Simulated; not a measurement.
# How long does PBE0 take for C3H12Si2?

C3H12Si2 (SMILES CC[SiH2]C[SiH3]) has 17 atoms, and is taken here as neutral and with spin multiplicity 3, which need not be its ground state. A run at the PBE0/def2-SVPD level (204 basis functions) needed 32 s, on 2 threads of an AMD EPYC 9R45 (Zen 5). Every run below took under a minute.

Neighbour distances: Si–C 1.89 to 1.90 Å, C–C 1.54 Å, Si–H 1.49 Å, C–H 1.10 Å. Single point, computed with an electronic-structure code. Settings: def2-SVPD (204 functions); unrestricted. PBE0 took 32 s on 2 threads of an AMD EPYC 9R45 (Zen 5). Result: energy −699.60176 hartree.

Another geometry was used too. Neighbour distances: Si–C 1.90 Å, C–C 1.52 Å, Si–H 1.46 to 1.47 Å, C–H 1.09 Å. Single point, computed with an electronic-structure code. Settings: def2-SVP (138 functions); unrestricted; no search from other starts. r²SCAN-D4 took 3.6 s on 2 threads of an AMD EPYC 9R45 (Zen 5). Result: energy −699.85450 hartree.

The PBE0/def2-SVPD run was launched with `dft run input.yaml --threads 2 --pin off --max-ram 4350MiB --events-out events.jsonl --progress --plain --runs-dir runs`.

Each time is the wall time of a single run on a shared host, where other jobs can slow it. The program was a development build of December 2026, and later builds may differ in speed. Unless noted, its times include a search for a lower state from other starts. Results belong to these settings; their convergence is not shown here.
